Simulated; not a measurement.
# C3H9As at 11 levels of theory: results, times and hardware

C3H9As (SMILES CCC[AsH2]) has 13 atoms, and is taken here as neutral and with spin multiplicity 1. A run at the CCSD(T)/def2-TZVPP level (267 basis functions) finished in 66 s, on 4 threads of an AMD EPYC 9R45 (Zen 5). Every run below took under five minutes.

Neighbour distances: C–As 1.97 Å, C–C 1.52 Å, As–H 1.53 Å, C–H 1.09 to 1.10 Å. Single points, computed with an electronic-structure code. Each run used 4 threads of an AMD EPYC 9R45 (Zen 5).

| Method | Basis | Energy (hartree) | Correlation energy (hartree) | HOMO–LUMO gap (eV) | Dipole (D) | Wall time | Notes |
| --- | --- | --- | --- | --- | --- | --- | --- |
| LDA | def2-TZVPP (267 functions) | −2351.20135 | – | 5.58 | – | 0.55 s |  |
| BLYP-D4 | def2-TZVPP (267 functions) | −2355.63332 | – | 5.58 | – | 0.80 s |  |
| B97M-V | def2-TZVPP (267 functions) | −2355.24019 | – | 6.12 | – | 2.8 s |  |
| r²SCAN-D4 | def2-TZVPP (267 functions) | −2355.56290 | – | 6.27 | 1.20 | 1.7 s | also forces |
| CAM-B3LYP-D4 | def2-TZVPP (267 functions) | −2355.70409 | – | 9.76 | – | 1.5 s |  |
| HSE06-D4 | def2-TZVPP (267 functions) | −2355.22593 | – | 6.80 | – | 1.4 s |  |
| PBE0-D4 | def2-TZVPP (267 functions) | −2355.23289 | – | 7.56 | – | 1.2 s |  |
| PBE-QIDH | def2-TZVPP (267 functions) | −2354.88940 | – | – | – | 2.1 s | 12 frozen orbitals |
| MP2 | def2-QZVPP (530 functions) | −2354.25771 | −1.12761 | – | – | 11 s | 12 frozen orbitals |
| RPA@PBE | def2-TZVPP (267 functions) | −2354.38006 | −1.35223 | – | – | 2.0 s | 12 frozen orbitals |
| CCSD(T) | def2-TZVPP (267 functions) | −2353.97004 | −0.89102 | – | – | 66 s | 12 frozen orbitals |

On like hardware and at like settings, PBE-QIDH/def2-TZVPP took about 0.77 times as long as B97M-V/def2-TZVPP, RPA@PBE/def2-TZVPP about 0.71 times and CCSD(T)/def2-TZVPP about 24 times. A ratio under one can come from fewer iterations or a quieter host. No ratio to B97M-V/def2-TZVPP is drawn for MP2/def2-QZVPP, since the runs differ in settings.

The CCSD(T)/def2-TZVPP run was launched with `dft run in.yaml --threads 4 --pin off --events-out ev --progress --plain --max-ram 10444MiB`.

Times are wall-clock times, each measured once on a host shared with other jobs, which makes it rough. The program was a development build of December 2026, and later builds may differ in speed. Unless noted, its times include a search for a lower state from other starts. The results hold for the settings shown, and need not be converged.
